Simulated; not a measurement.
CH4BLiSi at 2 levels of theory: results, times and hardware

CH4BLiSi has 8 atoms, and is taken here as neutral and with spin multiplicity 1. A run at the r²SCAN-D4/def2-SVP level (75 basis functions) needed 2.5 s, on 1 thread of an Arm Neoverse V1. Every run below took under ten seconds.

Neighbour distances include: Si–C 1.96 Å, B–Si 2.05 Å, Li–Si 2.41 Å, B–C 1.57 Å. Single points, computed with an electronic-structure code. Hardware for each run: 1 thread of an Arm Neoverse V1.

Method     Basis                    Energy (hartree)  Wall time  Notes
r²SCAN-D4  def2-SVP (75 functions)  −362.07448        2.5 s      no search from other starts
HF         STO-3G (28 functions)    −356.96585        0.16 s

No cost ratio is given, since the runs differ in settings.

The r²SCAN-D4/def2-SVP run was launched with:
    dft run input.yaml --threads 1 --pin off --max-ram 2610MiB --events-out events.jsonl --progress --plain --runs-dir runs

Times are wall-clock times, each measured once on a shared host, where other jobs can slow it. The times of the program are those of a development build of December 2026. Unless noted, its times include a search for a lower state from other starts. The results hold for the settings shown, and need not be converged.
